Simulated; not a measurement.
# How long does CCSD(T) take for C5H5ClOSi?

C5H5ClOSi (SMILES O=C[Si]1(Cl)C=CC=C1) has 13 atoms, and is taken here as neutral and with spin multiplicity 1. A run at the CCSD(T)/def2-SVP level (145 basis functions) took 84 s, on 2 threads of an Intel Xeon at 2.5 GHz (Skylake/Cascade Lake). Every run below took under five minutes.

Neighbour distances include: Si–Cl 2.08 Å, Si–C 1.86 to 1.94 Å, C–O 1.21 Å, C–C 1.36 to 1.49 Å. Single points, computed with an electronic-structure code. Each run used 2 threads of an Intel Xeon at 2.5 GHz (Skylake/Cascade Lake).
- MP2 (def2-TZVPP, 340 functions; 16 frozen orbitals): 49 s; energy −1016.98080 hartree, correlation energy −1.30565 hartree
- CCSD(T) (def2-SVP, 145 functions; 16 frozen orbitals): 84 s; energy −1016.24926 hartree, correlation energy −1.14282 hartree

No cost ratio is given, since the runs differ in settings.

Another geometry was used too. Neighbour distances include: Si–Cl 2.02 Å, Si–C 1.89 to 1.93 Å, C–O 1.20 Å, C–C 1.34 to 1.46 Å. Single point, run with an electronic-structure code. Settings: def2-SVP (145 functions); no search from other starts. r²SCAN-D4 took 8.2 s on 2 threads of an Intel Xeon at 2.5 GHz (Skylake/Cascade Lake). Result: energy −1017.80897 hartree, HOMO–LUMO gap 2.99 eV.

The CCSD(T)/def2-SVP run was launched with `dft run input.yaml --threads 2 --pin off --max-ram 5220MiB --events-out events.jsonl --progress --plain --runs-dir runs`.

Each time is the wall time of a single run on a host shared with other jobs, which makes it rough. The program was a development build of December 2026, and later builds may differ in speed. Unless noted, its times include a search for a lower state from other starts. Results belong to these settings; their convergence is not shown here.
